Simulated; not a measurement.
# Timings for CH8GeO2Si: r²SCAN, CCSD(T) and more

CH8GeO2Si (SMILES [CH3][GeH2][O][SiH2]O) has 13 atoms, and is taken here as neutral and with spin multiplicity 1. A run at the CCSD(T)/def2-SVP level (132 basis functions) finished in 19 s, on 4 threads of an Arm Neoverse V1.

Neighbour distances include: Ge–O 1.80 Å, Ge–C 1.94 Å, Si–O 1.65 to 1.67 Å, Ge–H 1.54 Å. Single points, computed with an electronic-structure code. Hardware for each run: 4 threads of an Arm Neoverse V1.

| Method | Basis | Energy (hartree) | Correlation energy (hartree) | Wall time | Notes |
| --- | --- | --- | --- | --- | --- |
| MP2 | def2-TZVPP (295 functions) | −2557.82302 | −1.04208 | 6.6 s | 17 frozen orbitals |
| CCSD(T) | def2-SVP (132 functions) | −2557.07942 | −0.91397 | 19 s | 17 frozen orbitals |

No cost ratio is given, since the runs differ in settings.

Another geometry was used too. Neighbour distances include: Ge–O 1.74 Å, Ge–C 1.97 Å, Si–O 1.62 to 1.63 Å, Ge–H 1.51 Å. Single point, computed with an electronic-structure code. Settings: def2-SVP (132 functions); no search from other starts. r²SCAN-D4 took 1.9 s on 4 threads of an Arm Neoverse V1. Result: energy −2559.32960 hartree.

The CCSD(T)/def2-SVP run was launched with `dft run input.yaml --threads 4 --pin off --max-ram 7830MiB --events-out events.jsonl --progress --plain --runs-dir runs`.

Times are wall-clock times, each measured once on a shared host, where other jobs can slow it. The times of the program are those of a development build of December 2026. Unless noted, its times include a search for a lower state from other starts. Results belong to these settings; their convergence is not shown here.
